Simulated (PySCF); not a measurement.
C7H13B: results and run times by method

C7H13B (SMILES BC1CC=CCCC1) has 21 atoms, and is taken here as neutral and with spin multiplicity 1. An NMR calculation at the PBE0/pcSseg-1 level (201 basis functions) took 68 s in PySCF, on 1 thread of an Arm Neoverse N1.

Neighbour distances: C–C 1.34 to 1.53 Å, B–C 1.56 Å, C–H 1.10 to 1.12 Å, B–H 1.21 Å. NMR calculations, computed with PySCF 2.14.0 (with in-house routines). Settings: pcSseg-1 (201 functions); density fitting. Each run used 1 thread of an Arm Neoverse N1.

Method     Mean C shielding (ppm)  Mean H shielding (ppm)  HOMO–LUMO gap (eV)  Wall time  Notes
CAM-B3LYP  112.8                   27.95                   8.26                84 s
PBE0       115.4                   27.81                   5.83                68 s       also field gradients

No cost ratio is given, since the runs differ in settings.

Times are wall-clock times, each measured once on a host shared with other jobs, which makes it rough. The results hold for the settings shown, and need not be converged.
